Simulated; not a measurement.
# C2H9NOSn: results and run times by method

C2H9NOSn (SMILES C[NH][SnH2][O]C) has 14 atoms, and is taken here as neutral and with spin multiplicity 1. A run at the CCSD(T)/def2-TZVPP level (300 basis functions) needed 6.5 s, on one NVIDIA H100 GPU and 2 threads of an AMD EPYC 7R13 (Zen 3).

Neighbour distances include: Sn–O 1.97 Å, Sn–N 2.00 Å, C–O 1.40 Å, C–N 1.45 Å. Single points, run with an electronic-structure code. Settings: core potential. Each one ran with one NVIDIA H100 GPU and 2 threads of an AMD EPYC 7R13 (Zen 3).

| Method | Basis | Energy (hartree) | Correlation energy (hartree) | HOMO–LUMO gap (eV) | Dipole (D) | Wall time | Notes |
| --- | --- | --- | --- | --- | --- | --- | --- |
| PBE-D4 | def2-TZVPP (300 functions) | −425.71010 | – | 4.46 | 1.98 | 3.0 s | also forces |
| r²SCAN-D4 | def2-TZVPP (300 functions) | −425.93270 | – | 5.07 | 2.01 | 2.4 s | also forces |
| B3LYP-D4 | def2-TZVPP (300 functions) | −426.06934 | – | 6.22 | 2.05 | 2.1 s | also forces |
| PBE0-D4 | def2-TZVPP (300 functions) | −425.73696 | – | 6.72 | – | 2.0 s |  |
| ωB97X-V | def2-TZVPP (300 functions) | −425.88921 | – | 10.90 | – | 2.5 s |  |
| B2PLYP | def2-TZVPP (300 functions) | −425.58900 | – | – | – | 3.1 s | 8 frozen orbitals |
| MP2 | def2-QZVPP (580 functions) | −425.12670 | −1.41029 | – | – | 5.0 s | 8 frozen orbitals |
| CCSD(T) | def2-TZVPP (300 functions) | −424.92014 | −1.21684 | – | – | 6.5 s | 8 frozen orbitals |

No ratio to PBE-D4/def2-TZVPP is drawn for the higher levels, because of different settings or a GPU on a shared host.

The CCSD(T)/def2-TZVPP run was launched with `dft run in.yaml --threads 2 --pin off --events-out ev --progress --plain --max-ram 22528MiB --backend cuda --devices 0, --max-vram 18GiB`.

Times are wall-clock times, each measured once on a shared host, where other jobs can slow it. Other jobs may have used the GPU too. The times of the program are those of a development build of December 2026. Unless noted, its times include a search for a lower state from other starts. The results hold for the settings shown, and need not be converged.
